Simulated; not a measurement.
# How long does CCSD(T) take for GeSi2H8O2?

GeSi2H8O2 (SMILES O[SiH]([GeH3])O[SiH3]) has 13 atoms, and is taken here as neutral and with spin multiplicity 1. A run at the CCSD(T)/def2-SVP level (136 basis functions) took 13 s, on 2 threads of an Intel Xeon 6975P-C (Granite Rapids). Every run below took under a minute.

Neighbour distances include: Ge–Si 2.38 Å, Si–O 1.66 Å, Ge–H 1.54 Å, Si–H 1.49 to 1.50 Å. Single points, computed with an electronic-structure code. Each run used 2 threads of an Intel Xeon 6975P-C (Granite Rapids).
- MP2 (def2-TZVPP, 306 functions; 21 frozen orbitals): 7.5 s; energy −2808.84046 hartree, correlation energy −0.98660 hartree
- CCSD(T) (def2-SVP, 136 functions; 21 frozen orbitals): 13 s; energy −2808.04832 hartree, correlation energy −0.87230 hartree

No cost ratio is given, since the runs differ in settings.

Another geometry was used too. Neighbour distances include: Ge–Si 2.33 Å, Si–O 1.61 to 1.62 Å, Ge–H 1.50 to 1.51 Å, Si–H 1.46 to 1.47 Å. Single point, run with an electronic-structure code. Settings: def2-SVP (136 functions); no search from other starts. r²SCAN-D4 took 1.6 s on 2 threads of an Intel Xeon 6975P-C (Granite Rapids). Result: energy −2810.65296 hartree, HOMO–LUMO gap 6.25 eV.

The CCSD(T)/def2-SVP run was launched with `dft run input.yaml --threads 2 --pin off --max-ram 6090MiB --events-out events.jsonl --progress --plain --runs-dir runs`.

Times are wall-clock times, each measured once on a host shared with other jobs, which makes it rough. The times of the program are those of a development build of December 2026. Unless noted, its times include a search for a lower state from other starts. Results belong to these settings; their convergence is not shown here.
